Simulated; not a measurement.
# Timings for SrEuSi4: PBE, r²SCAN and more

The system is a crystal of composition SrEuSi4. A relaxation of cell and atoms at the r²SCAN level (6 atoms, 10×10×10 k mesh) needed 61 s, on 8 threads of an AMD EPYC 9R45 (Zen 5). Every run below took under five minutes.

Starting cell: 6 atoms, space group I-4m2, edges of 7.551 Å, angles of 146.2°, 146.2° and 48.5°, 22.09 Å³ per atom. Relaxations of cell and atoms, computed with an electronic-structure code. Further output: populations. Settings: a 10×10×10 k mesh; spin-polarised.
- PBE (plane waves to 420 eV with PAW): 20 s on 8 threads of an AMD EPYC 9R45 (Zen 5); relaxed volume 21.82 Å³/atom, no gap, net moment 6.75 μB
- PBEsol (plane waves to 420 eV with PAW; also fields on a grid): 1.9 min on 8 threads of an Arm Neoverse V1; relaxed volume 20.85 Å³/atom, no gap, net moment 6.78 μB
- r²SCAN (plane waves to 500 eV with PAW; also fields on a grid): 61 s on 8 threads of an AMD EPYC 9R45 (Zen 5); relaxed volume 21.78 Å³/atom, no gap, net moment 6.79 μB

No ratio to PBE is drawn for r²SCAN, since the runs differ in settings.

The r²SCAN run was launched with `dft run input.yaml --threads 8 --pin off --max-ram 14336MiB --backend cpu --events-out ev --progress --plain --runs-dir out`.

Times are wall-clock times, each measured once on a shared host, where other jobs can slow it. The times of the program are those of a development build of December 2026. Some runs may not have reached the lowest state. The results hold for the settings shown, and need not be converged.
